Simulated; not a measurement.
# BSi53: results and run times by method

The system is a supercell of composition BSi53. A run at the r²SCAN level (54 atoms, 2×2×2 k mesh) finished in 5.1 min, on 4 threads of an Arm Neoverse V1. Every run below took under ten minutes.

Starting cell: 54 atoms, edges of 11.513 Å, angles of 60°, 19.98 Å³ per atom. Relaxation of the atoms, run with an electronic-structure code. Further output: populations and field gradients. Settings: plane waves to 420 eV with PAW; a 2×2×2 k mesh; spin-polarised. PBE took 3.9 min on 4 threads of an Arm Neoverse V1. Result: no gap.

Cell: 54 atoms, edges of 11.513 Å, angles of 60°, 19.98 Å³ per atom. Its atoms' positions may differ from those above. Single point with forces, stress, populations, fields on a grid and field gradients, computed with an electronic-structure code. Settings: plane waves to 500 eV with PAW; a 2×2×2 k mesh; spin-polarised. r²SCAN took 5.1 min on 4 threads of an Arm Neoverse V1. Result: no gap, pressure −0.6 GPa, largest force 0.079 eV/Å.

The r²SCAN run was launched with `dft run input.yaml --threads 4 --pin off --max-ram 10240MiB --backend cpu --events-out ev --progress --plain --runs-dir out`.

Times are wall-clock times, each measured once on a shared host, where other jobs can slow it. The program was a development build of December 2026, and later builds may differ in speed. With spin, its times can include a search for a lower state. Some runs may not have reached the lowest state. The results hold for the settings shown, and need not be converged.
